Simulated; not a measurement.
In4Sb3: results and run times by method

In4Sb3 has 7 atoms, and is taken here with a charge of +1 and with spin multiplicity 3, which need not be its ground state. A run at the PBE0-D4/def2-TZVP level (350 basis functions) needed 74 s, on 4 threads of an Arm Neoverse V2. Every run below took under five minutes.

Neighbour distances: Sb–Sb 2.89 to 2.96 Å, In–Sb 3.05 to 3.43 Å, In–In 3.19 Å. Single points, computed with an electronic-structure code. Settings: def2-TZVP (350 functions); unrestricted; no search from other starts; core potential. Each run used 4 threads of an Arm Neoverse V2.

Method   Energy (hartree)  Wall time  Notes
PBE-D4   −1481.40042       23 s       started from an earlier run
PBE0-D4  −1481.39477       74 s

No ratio is drawn from the two times, since the runs differ in settings.

The PBE0-D4 run was launched with:
    dft run in.yaml --threads 4 --pin off --events-out ev --progress --plain --max-ram 6963MiB

Times are wall-clock times, each measured once on a shared host, where other jobs can slow it. The times of the program are those of a development build of December 2026. The results hold for the settings shown, and need not be converged.
